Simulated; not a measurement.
# SiNH5O at 2 levels of theory: results, times and hardware

SiNH5O has 8 atoms, and is taken here as neutral and with spin multiplicity 1. A geometry optimisation at the B3LYP/def2-SVP level (71 basis functions) needed 25 s, on 1 thread of an Arm Neoverse V2. Every run below took under a minute.

Neighbour distances at the start: Si–N 1.73 Å, Si–H 1.53 Å, O–H 0.97 to 0.99 Å, N–H 1.02 Å. No bond of normal length joins SiNH3 and H2O, which come within 2.66 Å. Geometry optimisation, computed with an electronic-structure code. Settings: def2-SVP (71 functions). B3LYP took 25 s on 1 thread of an Arm Neoverse V2. Result: energy −422.28763 hartree, dipole 3.26 D.

Neighbour distances at the start: Si–N 1.74 Å, Si–H 1.54 Å, O–H 0.98 to 0.99 Å, N–H 1.02 Å. No bond of normal length joins SiNH3 and H2O, which come within 2.66 Å. Geometry optimisation, computed with an electronic-structure code. Settings: 6-31G* (59 functions). PBE took 14 s on 1 thread of an Intel Xeon Platinum 8488C (Sapphire Rapids). Result: energy −422.12645 hartree, dipole 3.18 D.

The B3LYP/def2-SVP run was launched with `dft run input.yaml --threads 1 --pin off --max-ram 2048MiB --backend cpu --events-out ev --progress --plain --runs-dir out`.

Each time is the wall time of a single run on a host shared with other jobs, which makes it rough. The program was a development build of December 2026, and later builds may differ in speed. Unless noted, its times include a search for a lower state from other starts. Results belong to these settings; their convergence is not shown here.
